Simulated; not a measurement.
# The cost of calculations on C2HBGe

C2HBGe (SMILES B=C=[C]=[Ge]) has 5 atoms, and is taken here as neutral and with spin multiplicity 1. A run at the r²SCAN-D4/def2-SVP level (79 basis functions) needed 22 s, on 1 thread of an AMD EPYC (Zen 3). Every run below took under a minute.

Neighbour distances: Ge–C 1.82 Å, C–C 1.28 Å, B–C 1.38 Å, B–H 1.15 Å. Single points, computed with an electronic-structure code. Each run used 1 thread of an AMD EPYC (Zen 3).
- r²SCAN-D4 (def2-SVP, 79 functions; no search from other starts): 22 s; energy −2178.09257 hartree
- HF (STO-3G, 34 functions): 10 s; energy −2151.26980 hartree

No ratio is drawn from the two times, since the runs differ in settings. A busy host probably lengthened the run of HF/STO-3G.

The r²SCAN-D4/def2-SVP run was launched with `dft run input.yaml --threads 1 --pin off --max-ram 2610MiB --events-out events.jsonl --progress --plain --runs-dir runs`.

Each time is the wall time of a single run on a host shared with other jobs, which makes it rough. The program was a development build of December 2026, and later builds may differ in speed. Unless noted, its times include a search for a lower state from other starts. Results belong to these settings; their convergence is not shown here.
